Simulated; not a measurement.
# What PBE and CCSD(T) cost for CH6BClO

CH6BClO has 10 atoms, and is taken here as neutral and with spin multiplicity 1. A run at the CCSD(T)/def2-TZVPP level (219 basis functions) needed 88 s, on 4 threads of an Intel Xeon at 2.5 GHz. Every run below took under five minutes.

Neighbour distances include: C–O 1.42 Å, B–O 1.35 Å, Cl–H 1.30 Å, C–H 1.09 Å. No bond of normal length joins CH5BO and HCl, which come within 1.84 Å. The geometry need not be a minimum. Single points, run with an electronic-structure code. Hardware for each run: 4 threads of an Intel Xeon at 2.5 GHz.

| Method | Basis | Energy (hartree) | Correlation energy (hartree) | HOMO–LUMO gap (eV) | Wall time | Notes |
| --- | --- | --- | --- | --- | --- | --- |
| BLYP-D4 | def2-TZVPP (219 functions) | −602.04213 | – | – | 3.1 s |  |
| PBE-D4 | def2-TZVPP (219 functions) | −601.71395 | – | – | 2.8 s |  |
| B97M-V | def2-TZVPP (219 functions) | −601.95250 | – | – | 9.1 s |  |
| r²SCAN-D4 | def2-TZVPP (219 functions) | −601.97180 | – | – | 4.8 s |  |
| HF | STO-3G (30 functions) | −593.71182 | – | – | 0.31 s |  |
| B3LYP-D4 | def2-TZVPP (219 functions) | −602.12625 | – | – | 4.1 s |  |
| PBE0-D4 | def2-TZVPP (219 functions) | −601.76681 | – | 7.90 | 4.2 s |  |
| ωB97M-V | def2-TZVPP (219 functions) | −601.99182 | – | – | 10 s |  |
| PBE-QIDH | def2-TZVPP (219 functions) | −601.66216 | – | – | 7.0 s | 8 frozen orbitals |
| MP2 | def2-QZVPP (421 functions) | −601.31401 | −0.78482 | – | 33 s | 8 frozen orbitals |
| RPA@PBE | def2-TZVPP (219 functions) | −601.68570 | −1.22141 | – | 7.0 s | 8 frozen orbitals |
| CCSD(T) | def2-TZVPP (219 functions) | −601.31289 | −0.80379 | – | 88 s | 8 frozen orbitals |

At the same numerical settings on the same kind of machine, PBE-QIDH/def2-TZVPP took about 2.5 times as long as PBE-D4/def2-TZVPP, RPA@PBE/def2-TZVPP about 2.5 times and CCSD(T)/def2-TZVPP about 32 times. No ratio to PBE-D4/def2-TZVPP is drawn for MP2/def2-QZVPP, since the runs differ in settings.

The CCSD(T)/def2-TZVPP run was launched with `dft run in.yaml --threads 4 --pin off --events-out ev --progress --plain --max-ram 9574MiB`.

Each time is the wall time of a single run on a host shared with other jobs, which makes it rough. The times of the program are those of a development build of December 2026. Unless noted, its times include a search for a lower state from other starts. Results belong to these settings; their convergence is not shown here.
